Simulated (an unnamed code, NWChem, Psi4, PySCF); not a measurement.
C3H6 at 16 levels of theory: results, times and hardware

C3H6 (SMILES C=CC) has 9 atoms, and is taken here as neutral and with spin multiplicity 3, which need not be its ground state. A run at the CCSD(T)/cc-pVDZ level (72 basis functions) needed 27 s in the unnamed code, on 1 thread of an Arm Neoverse V2.

Neighbour distances: C–C 1.33 to 1.49 Å, C–H 1.08 to 1.09 Å. Single points, computed with the unnamed code. Settings: cc-pVDZ (72 functions); unrestricted. Each run used 1 thread of an Arm Neoverse V2.

Method   Energy (hartree)  Correlation energy (hartree)  Wall time  Notes
PBE      −117.56506        –                             5.7 s
revPBE   −117.70494        –                             6.6 s
r²SCAN   −117.67206        –                             11 s
HF       −116.95152        –                             1.6 s
B3LYP    −117.74401        –                             7.2 s
PBE0     −117.59651        –                             7.5 s
ωB97M-V  −117.65764        –                             58 s
B2PLYP   −117.59377        –                             8.4 s      3 frozen orbitals
MP2      −117.32364        −0.37211                      1.7 s      3 frozen orbitals
RPA@PBE  −117.58894        −0.65850                      9.0 s      3 frozen orbitals
CCSD(T)  −117.38375        −0.43223                      27 s       3 frozen orbitals

No ratio to PBE is drawn for the higher levels, because of different settings or searches for a lower state. MP2 gives 86 % of the correlation energy of CCSD(T).

The geometry is the same as above. Single points, computed with Psi4 1.11. Settings: cc-pVDZ (72 functions); unrestricted.

Method      Energy (hartree)  Correlation energy (hartree)  Dipole (D)  Notes
PBE         −117.56506        –                             0.39        also forces
r²SCAN      −117.67206        –                             0.32        also forces
HF          −116.95152        –                             0.16        also forces
HSE06       −117.60644        –                             0.30        also forces
DSD-PBEP86  −117.46482        –                             –           3 frozen orbitals; density fitting for correlation
MP2         −117.32364        −0.37211                      –           3 frozen orbitals
MP3         −117.36615        −0.41463                      –           3 frozen orbitals
CCSD        −117.37336        −0.42183                      –           3 frozen orbitals

MP2 gives 88 % of the correlation energy of CCSD.

The geometry is the same as above. Single points, computed with PySCF 2.14.0. Settings: cc-pVDZ (72 functions); unrestricted.

Method   Energy (hartree)  Correlation energy (hartree)  Dipole (D)  Notes
PBE      −117.56506        –                             0.39
r²SCAN   −117.67205        –                             0.32
PBE0     −117.59651        –                             0.30
B2PLYP   −117.59377        –                             –           3 frozen orbitals
CCSD(T)  −117.38375        −0.43223                      –           3 frozen orbitals

The geometry is the same as above. Single points, computed with NWChem 7.3.0. Settings: cc-pVDZ (72 functions); unrestricted.

Method   Energy (hartree)  Correlation energy (hartree)  Dipole (D)  Notes
PBE      −117.56506        –                             –
M06-L    −117.72452        –                             0.33
HF       −116.95152        –                             0.16
PBE0     −117.59651        –                             –
B2PLYP   −117.59377        –                             –           3 frozen orbitals
MP2      −117.32364        −0.37211                      –           3 frozen orbitals
MP3      −117.36615        −0.41463                      –           3 frozen orbitals
CCSD(T)  −117.38375        −0.43223                      –           3 frozen orbitals

MP2 gives 86 % of the correlation energy of CCSD(T).

The CCSD(T) (unnamed code) run was launched with:
    dft run molecule.yaml --threads 1 --pin off --max-ram 3480MiB --events-out events.jsonl --progress --plain --runs-dir runs

Each time is the wall time of a single run on a shared host, where other jobs can slow it. The unnamed code was a development build of December 2026, and later builds may differ in speed. Unless noted, its times include a search for a lower state from other starts. The results hold for the settings shown, and need not be converged.
